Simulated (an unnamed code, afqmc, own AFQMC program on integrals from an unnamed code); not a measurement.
BSiH2: results and run times by method

BSiH2 has 4 atoms, and is taken here as neutral and with spin multiplicity 2. A run at the CCSDT(Q)/cc-pVTZ level (92 basis functions) finished in 11 s in the unnamed code, on one NVIDIA H100 GPU and 2 threads of an AMD EPYC 7R13 (Zen 3).

Neighbour distances: B–Si 1.95 Å, Si–H 1.50 Å. The geometry need not be a minimum. Single points, computed with the unnamed code.

Method         Basis                       Energy (hartree)  Correlation energy (hartree)  Wall time  Hardware                                            Notes
PBE            cc-pVTZ (92 functions)      −315.17513        –                             1.4 s      1 × NVIDIA H100 + 2 threads, AMD EPYC 7R13 (Zen 3)  unrestricted
r²SCAN         cc-pVTZ (92 functions)      −315.32341        –                             6.5 s      1 × NVIDIA H100 + 2 threads, AMD EPYC 7R13 (Zen 3)  unrestricted
HF             cc-pVTZ (92 functions)      −314.63060        –                             4.0 s      1 thread, AMD EPYC 7R13 (Zen 3)                     unrestricted
B3LYP          cc-pVTZ (92 functions)      −315.39543        –                             1.1 s      1 × NVIDIA H100 + 2 threads, AMD EPYC 7R13 (Zen 3)  unrestricted
PBE0           cc-pVTZ (92 functions)      −315.20492        –                             4.0 s      1 × NVIDIA H100 + 2 threads, AMD EPYC 7R13 (Zen 3)  unrestricted
ωB97M-V        cc-pVTZ (92 functions)      −315.32241        –                             18 s       1 × NVIDIA H100 + 2 threads, AMD EPYC 7R13 (Zen 3)  unrestricted
B2PLYP         cc-pVTZ (92 functions)      −315.21356        –                             1.4 s      1 × NVIDIA H100 + 2 threads, AMD EPYC 7R13 (Zen 3)  6 frozen orbitals; unrestricted
MP2            def2-mTZVP (47 functions)   −314.72165        −0.10752                      1.5 s      1 thread, Intel Xeon 6975P-C (Granite Rapids)       6 frozen orbitals; unrestricted; also forces
RPA@PBE        cc-pVTZ (92 functions)      −314.98765        −0.39674                      1.9 s      1 × NVIDIA H100 + 2 threads, AMD EPYC 7R13 (Zen 3)  6 frozen orbitals; unrestricted
MRCISD+Q(3,3)  cc-pVDZ (42 functions)      −314.80073        –                             1.6 s      1 thread, Intel Xeon 6975P-C (Granite Rapids)       frozen core; restricted open-shell
CCSD(T)        cc-pVTZ (92 functions)      −314.84880        −0.21819                      25 s       1 × NVIDIA H100 + 2 threads, AMD EPYC 7R13 (Zen 3)  6 frozen orbitals; unrestricted
CCSD(T)        def2-QZVPP (187 functions)  −314.86542        −0.22796                      2.0 min    4 threads, Arm Neoverse V1                          6 frozen orbitals; unrestricted
CCSDT(Q)       cc-pVTZ (92 functions)      −314.85368        −0.24253                      11 s       1 × NVIDIA H100 + 2 threads, AMD EPYC 7R13 (Zen 3)  6 frozen orbitals; restricted open-shell
CCSDTQ         cc-pVDZ (42 functions)      −314.80460        −0.20913                      89 s       1 × NVIDIA H100 + 2 threads, AMD EPYC 7R13 (Zen 3)  6 frozen orbitals; restricted open-shell
full CI        6-31G (26 functions)        −314.67252        –                             12 s       1 × NVIDIA H100 + 2 threads, AMD EPYC 7R13 (Zen 3)  6 frozen orbitals; restricted open-shell

No ratio to PBE/cc-pVTZ is drawn for the higher levels, because of different hardware or settings or searches for a lower state. ⟨S²⟩ of the unrestricted determinant reaches 1.44, against 0.75 for a pure spin state. The T1 diagnostic reaches 0.083, so coupled cluster is less dependable here than usual.

The geometry is the same as above. Single point, computed with afqmc (an in-house AFQMC program). Settings: cc-pVDZ (42 functions); unrestricted; 9 correlated electrons; integrals made beforehand; AFQMC/HF (phaseless, with the HF trial state; statistical error 1.45 millihartree). Result: energy −314.80466 hartree.

The CCSDT(Q)/cc-pVTZ run was launched with:
    dft run in.yaml --threads 2 --pin off --events-out ev --progress --plain --max-ram 15360MiB --backend cuda --devices 0, --max-vram 18GiB

Times are wall-clock times, each measured once on a shared host, where other jobs can slow it. Other jobs may have used the GPU too. The times of the unnamed code are those of a development build of December 2026. Unless noted, its times include a search for a lower state from other starts. The results hold for the settings shown, and need not be converged.
